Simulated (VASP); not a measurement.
# What PBE and r²SCAN cost for Zr2TiS4

The system is a crystal of composition Zr2TiS4. A run at the r²SCAN level (7 atoms, 6×6×6 k mesh) needed 8.1 min in VASP, with 1 MPI rank on an Intel Xeon. Every run below took under ten minutes.

Cell: 7 atoms, space group P4/mmm, edges of 5.116, 5.116 and 5.089 Å, angles of 90°, 19.02 Å³ per atom. Single points with forces and stress, run with VASP 6.6.1. Settings: a 6×6×6 k mesh; no spin polarisation.

| Method | Basis | Gap (eV) | Pressure (GPa) | Wall time | Hardware | Notes |
| --- | --- | --- | --- | --- | --- | --- |
| PBE | PAW (S, Ti_sv, Zr_sv), 520 eV | none | 0.0 | 2.0 min | 1 MPI rank, Intel Xeon 6975P-C (Granite Rapids) | also fields on a grid |
| r²SCAN | PAW (S, Ti_sv, Zr_sv), 550 eV | none | −0.4 | 8.1 min | 1 MPI rank, Intel Xeon |  |

No ratio is drawn from the two times, since the runs differ in hardware and settings. The time of r²SCAN includes a first step with PBE, which took 2.6 min.

Each step of the r²SCAN run was launched with `mpirun -np 1 vasp_std > vasp.out`.

Times are wall-clock times, each measured once on a host shared with other jobs, which makes it rough. The results hold for the settings shown, and need not be converged.
